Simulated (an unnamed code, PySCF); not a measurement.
# The cost of calculations on C5H5O2P

C5H5O2P (SMILES Cc1ocpc1C=O) has 13 atoms, and is taken here as neutral and with spin multiplicity 1. A run at the CCSD(T)/def2-SVP level (141 basis functions) took 33 s in the unnamed code, on 4 threads of an Arm Neoverse V1.

Neighbour distances: C–P 1.71 to 1.80 Å, C–O 1.22 to 1.36 Å, C–C 1.38 to 1.48 Å, C–H 1.09 to 1.12 Å. Single points, run with the unnamed code. Each run used 4 threads of an Arm Neoverse V1.

| Method | Basis | Energy (hartree) | Correlation energy (hartree) | Wall time | Notes |
| --- | --- | --- | --- | --- | --- |
| MP2 | def2-TZVPP (329 functions) | −684.22131 | −1.40366 | 12 s | 12 frozen orbitals |
| CCSD(T) | def2-SVP (141 functions) | −683.53179 | −1.22643 | 33 s | 12 frozen orbitals |

No cost ratio is given, since the runs differ in settings.

Another geometry was used too. Neighbour distances: C–P 1.70 to 1.78 Å, C–O 1.21 to 1.35 Å, C–C 1.38 to 1.48 Å, C–H 1.08 to 1.11 Å. NMR calculation with field gradients, computed with PySCF 2.14.0 (with in-house routines). Settings: pcSseg-1 (168 functions); density fitting; PBE0. Result: mean C shielding 43.7 ppm, mean H shielding 26.05 ppm, HOMO–LUMO gap 5.55 eV.

Another geometry was used too. Neighbour distances: C–P 1.71 to 1.79 Å, C–O 1.21 to 1.35 Å, C–C 1.38 to 1.49 Å, C–H 1.08 to 1.11 Å. Single point, computed with the unnamed code. Settings: def2-SVP (141 functions); no search from other starts. r²SCAN-D4 took 1.9 s on 4 threads of an Arm Neoverse V1. Result: energy −684.74056 hartree.

The CCSD(T)/def2-SVP run was launched with `dft run input.yaml --threads 4 --pin off --max-ram 7830MiB --events-out events.jsonl --progress --plain --runs-dir runs`.

Times are wall-clock times, each measured once on a host shared with other jobs, which makes it rough. The times of the unnamed code are those of a development build of December 2026. Unless noted, its times include a search for a lower state from other starts. The results hold for the settings shown, and need not be converged.
